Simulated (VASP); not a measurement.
# ThPt3 at 3 levels of theory: results, times and hardware

The system is a crystal of composition ThPt3. A run at the r²SCAN level (4 atoms, 8×8×8 k mesh) took 5.2 min in VASP, with 1 MPI rank on an Intel Xeon. Every run below took under ten minutes.

Cell: 4 atoms, space group Pm-3m, edges of 4.236 Å, angles of 90°, 19.00 Å³ per atom. Single points with fields on a grid, computed with VASP 6.6.1. Settings: an 8×8×8 k mesh; no spin polarisation. Each run used 1 MPI rank on an Intel Xeon.

| Method | Basis | Gap (eV) | Pressure (GPa) | Wall time |
| --- | --- | --- | --- | --- |
| LDA | PAW (Pt, Th), 500 eV | none | −10.4 | 36 s |
| PBE | PAW (Pt, Th), 500 eV | none | 0.1 | 34 s |
| r²SCAN | PAW (Pt, Th), 800 eV | none | −2.3 | 5.2 min |

No ratio to PBE is drawn for r²SCAN, since the runs differ in settings. The time of r²SCAN includes a first step with PBE, which took 73 s.

Each step of the r²SCAN run was launched with `mpirun -np 1 vasp_std > vasp.out`.

Times are wall-clock times, each measured once on a host shared with other jobs, which makes it rough. Results belong to these settings; their convergence is not shown here.
